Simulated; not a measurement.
# C20H22N4: results and run times by method

C20H22N4 has 46 atoms, and is taken here with a charge of −1 and with spin multiplicity 2. A run at the B3LYP-D4/def2-TZVP level (876 basis functions) needed 12 s, on one NVIDIA H100 GPU and 2 threads of an AMD EPYC 7R13 (Zen 3), building on an earlier run.

Neighbour distances: C–N 1.38 to 1.45 Å, C–C 1.39 to 1.46 Å, C–H 1.10 to 1.11 Å. Single points, computed with an electronic-structure code. Settings: def2-TZVP (876 functions); unrestricted; no search from other starts; density fitting. Each one ran with one NVIDIA H100 GPU and 2 threads of an AMD EPYC 7R13 (Zen 3).

| Method | Energy (hartree) | Wall time | Notes |
| --- | --- | --- | --- |
| PBE-D4 | −993.49857 | 9.5 s | started from an earlier run |
| B3LYP-D4 | −994.78120 | 12 s | started from an earlier run |
| PBE0-D4 | −993.55941 | 11 s |  |

No ratio to PBE-D4 is drawn for B3LYP-D4 or PBE0-D4, because of different settings or a start from an earlier run. The highest filled level lies above zero in at least one run, where the extra charge is then held only by the finite basis.

The B3LYP-D4 run was launched with `dft run in.yaml --threads 2 --pin off --events-out ev --progress --plain --max-ram 22528MiB --backend cuda --devices 0, --max-vram 18GiB`.

Each time is the wall time of a single run on a shared host, where other jobs can slow it. Other jobs may have used the GPU too. The program was a development build of December 2026, and later builds may differ in speed. The results hold for the settings shown, and need not be converged.
